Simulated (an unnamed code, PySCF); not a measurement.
# Timings for C6H7OP: r²SCAN and more

C6H7OP (SMILES c1occ(C2CC2)p1) has 15 atoms, and is taken here as neutral and with spin multiplicity 1.

Neighbour distances: C–P 1.71 to 1.78 Å, C–O 1.33 to 1.34 Å, C–C 1.36 to 1.50 Å, C–H 1.08 Å. Single points, run with the unnamed code. Each one ran with 4 threads of an Arm Neoverse V1.

| Method | Basis | Energy (hartree) | Wall time | Notes |
| --- | --- | --- | --- | --- |
| r²SCAN-D4 | def2-SVP (151 functions) | −648.83687 | 2.3 s | no search from other starts |
| HF | STO-3G (51 functions) | −639.20363 | 0.22 s |  |

No cost ratio is given, since the runs differ in settings.

Another geometry was used too. Neighbour distances: C–P 1.71 to 1.78 Å, C–O 1.34 Å, C–C 1.36 to 1.50 Å, C–H 1.08 Å. NMR calculation with field gradients, run with PySCF 2.14.0 (with in-house routines). Settings: pcSseg-1 (178 functions); density fitting; PBE0. Result: mean C shielding 96.0 ppm, mean H shielding 28.45 ppm, HOMO–LUMO gap 5.92 eV.

The r²SCAN-D4/def2-SVP run was launched with `dft run input.yaml --threads 4 --pin off --max-ram 7830MiB --events-out events.jsonl --progress --plain --runs-dir runs`.

Each time is the wall time of a single run on a host shared with other jobs, which makes it rough. The times of the unnamed code are those of a development build of December 2026. Unless noted, its times include a search for a lower state from other starts. The results hold for the settings shown, and need not be converged.
